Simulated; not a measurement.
# The cost of calculations on Li5H4

Li5H4 has 9 atoms, and is taken here with a charge of +1 and with spin multiplicity 1. A run at the CCSD(T)/def2-TZVPP level (151 basis functions) took 12 s, on 4 threads of an Arm Neoverse V1, building on an earlier run. Every run below took under a minute.

Neighbour distances: Li–Li 2.42 to 3.09 Å, Li–H 1.72 to 1.87 Å. Single points, run with an electronic-structure code. Settings: no search from other starts; started from an earlier run. Hardware for each run: 4 threads of an Arm Neoverse V1.

| Method | Basis | Energy (hartree) | Correlation energy (hartree) | HOMO–LUMO gap (eV) | Wall time | Notes |
| --- | --- | --- | --- | --- | --- | --- |
| LDA | def2-TZVP (94 functions) | −39.13218 | – | 4.13 | 0.45 s |  |
| PBE-D4 | def2-TZVP (94 functions) | −39.74787 | – | 4.22 | 0.80 s | also forces |
| r²SCAN-D4 | def2-TZVP (94 functions) | −39.85094 | – | 5.01 | 1.2 s |  |
| PBE0-D4 | def2-TZVP (94 functions) | −39.77786 | – | 5.99 | 0.70 s |  |
| ωB97M-V | def2-TZVP (94 functions) | −39.82455 | – | 9.22 | 2.9 s |  |
| CCSD(T) | def2-TZVPP (151 functions) | −39.80370 | −0.32917 | – | 12 s | no frozen orbitals |

No ratio to PBE-D4/def2-TZVP is drawn for the higher levels, since the runs differ in settings.

The CCSD(T)/def2-TZVPP run was launched with `dft run in.yaml --threads 4 --pin off --events-out ev --progress --plain --max-ram 3916MiB`.

Each time is the wall time of a single run on a shared host, where other jobs can slow it. The program was a development build of December 2026, and later builds may differ in speed. The results hold for the settings shown, and need not be converged.
